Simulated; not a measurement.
# What HF and r²SCAN cost for SiPNO

SiPNO (SMILES [N]=P[O+]=[Si]) has 4 atoms, and is taken here with a charge of +1 and with spin multiplicity 2. A run at the r²SCAN-D4/def2-SVP level (64 basis functions) needed 7.2 s, on 1 thread of an Intel Xeon at 2.5 GHz (Skylake/Cascade Lake).

Neighbour distances: P–O 1.86 Å, P–N 1.49 Å, Si–O 1.53 Å. Single points, computed with an electronic-structure code. Settings: unrestricted. Hardware for each run: 1 thread of an Intel Xeon at 2.5 GHz (Skylake/Cascade Lake).

| Method | Basis | Energy (hartree) | Wall time | Notes |
| --- | --- | --- | --- | --- |
| r²SCAN-D4 | def2-SVP (64 functions) | −760.02838 | 7.2 s | no search from other starts |
| HF | STO-3G (28 functions) | −749.88227 | 4.8 s |  |

No cost ratio is given, since the runs differ in settings. ⟨S²⟩ of the unrestricted determinant reaches 1.24, against 0.75 for a pure spin state. A busy host probably lengthened the run of HF/STO-3G.

The r²SCAN-D4/def2-SVP run was launched with `dft run input.yaml --threads 1 --pin off --max-ram 2610MiB --events-out events.jsonl --progress --plain --runs-dir runs`.

Times are wall-clock times, each measured once on a shared host, where other jobs can slow it. The program was a development build of December 2026, and later builds may differ in speed. Unless noted, its times include a search for a lower state from other starts. The results hold for the settings shown, and need not be converged.
